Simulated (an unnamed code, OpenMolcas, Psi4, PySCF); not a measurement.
# GaHOCl2 at 15 levels of theory: results, times and hardware

GaHOCl2 (SMILES [OH][Ga]([Cl])[Cl]) has 5 atoms, and is taken here as neutral and with spin multiplicity 1. A run at the CCSD(T)/def2-SVP level (87 basis functions) took 16 s in the unnamed code, on 1 thread of an Arm Neoverse V2.

Neighbour distances: Ga–Cl 2.11 to 2.12 Å, Ga–O 1.76 Å, O–H 0.96 Å. Single points, computed with the unnamed code. Settings: def2-SVP (87 functions). Hardware for each run: 1 thread of an Arm Neoverse V2.

| Method | Energy (hartree) | Correlation energy (hartree) | HOMO–LUMO gap (eV) | Wall time | Notes |
| --- | --- | --- | --- | --- | --- |
| PBE | −2919.87545 | – | 5.33 | 5.7 s |  |
| SVWN5 | −2914.10816 | – | 5.24 | 3.6 s |  |
| r²SCAN | −2920.52866 | – | 6.04 | 14 s |  |
| HF | −2917.24800 | – | 14.70 | 2.2 s |  |
| B3LYP | −2920.69773 | – | 7.21 | 6.9 s |  |
| HSE06 | −2919.97406 | – | 7.08 | 6.9 s |  |
| ωB97M-V | −2920.46420 | – | 12.06 | 67 s |  |
| PBE-QIDH | −2919.42114 | – | – | 9.6 s | 20 frozen orbitals |
| MP2 | −2917.90560 | −0.65760 | – | 2.9 s | 20 frozen orbitals |
| RPA@PBE | −2918.18082 | −0.98587 | – | 8.7 s | 20 frozen orbitals |
| CCSD(T) | −2917.93791 | −0.68991 | – | 16 s | 20 frozen orbitals |

With matching settings and hardware, PBE-QIDH took about 1.7 times as long as PBE, MP2 about 0.51 times and RPA@PBE about 1.5 times. A ratio under one can come from fewer iterations or a quieter host. No ratio to PBE is drawn for CCSD(T), since the runs differ in settings. MP2 gives 95 % of the correlation energy of CCSD(T).

The geometry is the same as above. Single points, computed with Psi4 1.11. Settings: def2-SVP (87 functions).

| Method | Energy (hartree) | Correlation energy (hartree) | HOMO–LUMO gap (eV) | Dipole (D) | Hardware | Notes |
| --- | --- | --- | --- | --- | --- | --- |
| PBE | −2919.87545 | – | 5.33 | 1.56 | 1 thread, Intel Xeon Platinum 8488C (Sapphire Rapids) | also forces |
| r²SCAN | −2920.52843 | – | 6.04 | 1.62 | 1 thread, Intel Xeon Platinum 8488C (Sapphire Rapids) | also forces |
| HF | −2917.24800 | – | 14.70 | 1.64 | 1 thread, Intel Xeon Platinum 8259CL (Cascade Lake) | also forces |
| PBE0 | −2919.99277 | – | 7.86 | 1.58 | 1 thread, Intel Xeon Platinum 8488C (Sapphire Rapids) |  |
| B2PLYP | −2919.90143 | – | – | – | 1 thread, AMD EPYC 7R43 (Zen 3) | 20 frozen orbitals; density fitting for correlation |
| MP2 | −2917.90560 | −0.65760 | – | – | 1 thread, Intel Xeon Platinum 8259CL (Cascade Lake) | 20 frozen orbitals |
| MP3 | −2917.90801 | −0.66001 | – | – | 1 thread, Intel Xeon 6975P-C (Granite Rapids) | 20 frozen orbitals |
| CCSD | −2917.92088 | −0.67289 | – | – | 1 thread, Intel Xeon Platinum 8259CL (Cascade Lake) | 20 frozen orbitals |

MP2 gives 98 % of the correlation energy of CCSD.

The geometry is the same as above. Single points, run with PySCF 2.14.0. Settings: def2-SVP (87 functions). Hardware for each run: 1 thread of an Intel Xeon at 2.7 GHz.

| Method | Energy (hartree) | Correlation energy (hartree) | HOMO–LUMO gap (eV) | Dipole (D) | Notes |
| --- | --- | --- | --- | --- | --- |
| PBE | −2919.87545 | – | 5.33 | 1.56 |  |
| r²SCAN | −2920.52865 | – | 6.04 | 1.62 |  |
| PBE0 | −2919.99277 | – | 7.86 | 1.58 |  |
| B2PLYP | −2919.90140 | – | – | – | 20 frozen orbitals |
| CCSD(T) | −2917.93791 | −0.68991 | – | – | 20 frozen orbitals |

The geometry is the same as above. Single points, computed with OpenMolcas 26.06. Settings: def2-SVP (87 functions). Each run used 1 thread of an AMD EPYC 9R45 (Zen 5).

| Method | Energy (hartree) | Correlation energy (hartree) | HOMO–LUMO gap (eV) | Dipole (D) | Notes |
| --- | --- | --- | --- | --- | --- |
| PBE | −2919.87545 | – | 5.33 | 1.56 | also forces |
| r²SCAN | −2920.52856 | – | 6.04 | 1.62 | also forces |
| HF | −2917.24800 | – | 14.70 | 1.64 | also forces |
| B3LYP | −2920.69773 | – | 7.21 | 1.54 | also forces |
| B2PLYP | −2919.90140 | – | – | – | 20 frozen orbitals |
| MP2 | −2917.90560 | −0.65760 | – | – | 20 frozen orbitals |
| CCSD(T) | −2917.93791 | −0.68991 | – | – | 20 frozen orbitals |

MP2 gives 95 % of the correlation energy of CCSD(T).

The CCSD(T) (unnamed code) run was launched with `dft run job.yaml --threads 1 --pin off --max-ram 3480MiB --events-out events.jsonl --progress --plain --runs-dir runs`.

Each time is the wall time of a single run on a host shared with other jobs, which makes it rough. The unnamed code was a development build of December 2026, and later builds may differ in speed. Unless noted, its times include a search for a lower state from other starts. The results hold for the settings shown, and need not be converged.
